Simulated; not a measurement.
Be2Te2: results and run times by method

Be2Te2 has 4 atoms, and is taken here as neutral and with spin multiplicity 1. A run at the PBE0-D4/def2-TZVP level (138 basis functions) needed 3.5 s, on 4 threads of an Arm Neoverse V1, building on an earlier run. Every run below took under ten seconds.

Neighbour distances: Be–Te 2.14 to 2.29 Å. Single points, run with an electronic-structure code. Settings: def2-TZVP (138 functions); no search from other starts; core potential; started from an earlier run. Hardware for each run: 4 threads of an Arm Neoverse V1.

Method        Energy (hartree)  HOMO–LUMO gap (eV)  Dipole (D)  Wall time  Notes
PBE-D4        −565.47910        –                   5.40        7.0 s      also forces
r²SCAN-D4     −565.73636        –                   –           6.0 s
CAM-B3LYP-D4  −565.48586        2.05                –           3.3 s
PBE0-D4       −565.51235        0.83                –           3.5 s
r²SCAN0-D4    −565.67152        0.83                –           6.5 s

No ratio to PBE-D4 is drawn for the higher levels, since the runs differ in settings.

The PBE0-D4 run was launched with:
    dft run in.yaml --threads 4 --pin off --events-out ev --progress --plain --max-ram 3916MiB

Each time is the wall time of a single run on a shared host, where other jobs can slow it. The times of the program are those of a development build of December 2026. The results hold for the settings shown, and need not be converged.
